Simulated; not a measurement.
# Timings for Hg2O3: PBE, MP2 and more

Hg2O3 has 5 atoms, and is taken here with a charge of −1 and with spin multiplicity 2. A run at the MP2/def2-TZVPD level (212 basis functions) took 15 s, on 4 threads of an Arm Neoverse V1, building on an earlier run.

Neighbour distances: Hg–Hg 3.15 Å, Hg–O 2.02 to 2.32 Å. Single points, run with an electronic-structure code. Settings: def2-TZVPD (212 functions); unrestricted; no search from other starts; core potential; started from an earlier run. Each run used 4 threads of an Arm Neoverse V1.

| Method | Energy (hartree) | Correlation energy (hartree) | Wall time | Notes |
| --- | --- | --- | --- | --- |
| PBE-D4 | −532.47844 | – | 6.5 s | also forces |
| r²SCAN-D4 | −532.64700 | – | 28 s |  |
| HSE06-D4 | −532.34159 | – | 21 s |  |
| PBE0-D4 | −532.35252 | – | 21 s |  |
| ωB97X-V | −532.43627 | – | 61 s |  |
| PBE-QIDH | −531.93044 | – | 18 s | 3 frozen orbitals |
| MP2 | −531.11594 | −1.54369 | 15 s | 3 frozen orbitals |

No ratio to PBE-D4 is drawn for the higher levels, since the runs differ in settings. ⟨S²⟩ of the unrestricted determinant reaches 1.87, against 0.75 for a pure spin state.

The MP2 run was launched with `dft run in.yaml --threads 4 --pin off --events-out ev --progress --plain --max-ram 4787MiB`.

Each time is the wall time of a single run on a host shared with other jobs, which makes it rough. The times of the program are those of a development build of December 2026. Results belong to these settings; their convergence is not shown here.
